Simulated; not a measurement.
# How long does CCSD(T) take for AlSnSiNH6?

AlSnSiNH6 has 10 atoms, and is taken here as neutral and with spin multiplicity 1. A run at the CCSD(T)/def2-SVP level (106 basis functions) took 6.0 s, on 2 threads of an Intel Xeon 6975P-C (Granite Rapids). Every run below took under ten seconds.

Neighbour distances include: Al–Sn 2.93 Å, Sn–N 2.04 Å, Si–N 1.74 Å, Al–N 1.88 Å. Single points, run with an electronic-structure code. Settings: core potential. Each one ran with 2 threads of an Intel Xeon 6975P-C (Granite Rapids).

| Method | Basis | Energy (hartree) | Correlation energy (hartree) | HOMO–LUMO gap (eV) | Dipole (D) | Wall time | Notes |
| --- | --- | --- | --- | --- | --- | --- | --- |
| PBE0 | def2-TZVPD (233 functions) | −804.36551 | – | 4.34 | 3.77 | 6.3 s | also forces |
| MP2 | def2-TZVPP (249 functions) | −802.97644 | −0.74280 | – | – | 6.9 s | 15 frozen orbitals |
| CCSD(T) | def2-SVP (106 functions) | −802.47938 | −0.51164 | – | – | 6.0 s | 15 frozen orbitals |

No ratio to PBE0/def2-TZVPD is drawn for MP2/def2-TZVPP or CCSD(T)/def2-SVP, since the runs differ in settings.

The CCSD(T)/def2-SVP run was launched with `dft run input.yaml --threads 2 --pin off --max-ram 4350MiB --events-out events.jsonl --progress --plain --runs-dir runs`.

Each time is the wall time of a single run on a host shared with other jobs, which makes it rough. The times of the program are those of a development build of December 2026. Unless noted, its times include a search for a lower state from other starts. The results hold for the settings shown, and need not be converged.
